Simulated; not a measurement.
# Timings for K2LiPdF6: PBE and r²SCAN

The system is a crystal of composition K2LiPdF6. A relaxation of cell and atoms at the r²SCAN level (10 atoms, 4×4×4 k mesh) took 2.3 min, on 1 thread of an Arm Neoverse V2.

Starting cell: 10 atoms, space group I4/mmm, edges of 5.891 Å, angles of 121°, 121° and 88.2°, 14.23 Å³ per atom. Relaxations of cell and atoms, computed with an electronic-structure code. Further output: populations. Settings: spin-polarised. Each run used 1 thread of an Arm Neoverse V2.

| Method | Basis | k mesh | Relaxed volume (Å³/atom) | Gap (eV) | Net moment (μB) | Wall time |
| --- | --- | --- | --- | --- | --- | --- |
| PBE | PAW, 420 eV | 10×10×10 | 14.22 | 0.55 | 1.00 | 10 min |
| r²SCAN | PAW, 500 eV | 4×4×4 | 13.24 | 0.82 | 1.00 | 2.3 min |

No cost ratio is given, since the runs differ in settings.

The r²SCAN run was launched with `dft run input.yaml --threads 1 --pin off --max-ram 3072MiB --backend cpu --events-out ev --progress --plain --runs-dir out`.

Each time is the wall time of a single run on a host shared with other jobs, which makes it rough. The times of the program are those of a development build of December 2026. With spin, its times can include a search for a lower state. Gaps are read on the k mesh, which can miss the band edges. Some runs may not have reached the lowest state. Results belong to these settings; their convergence is not shown here.
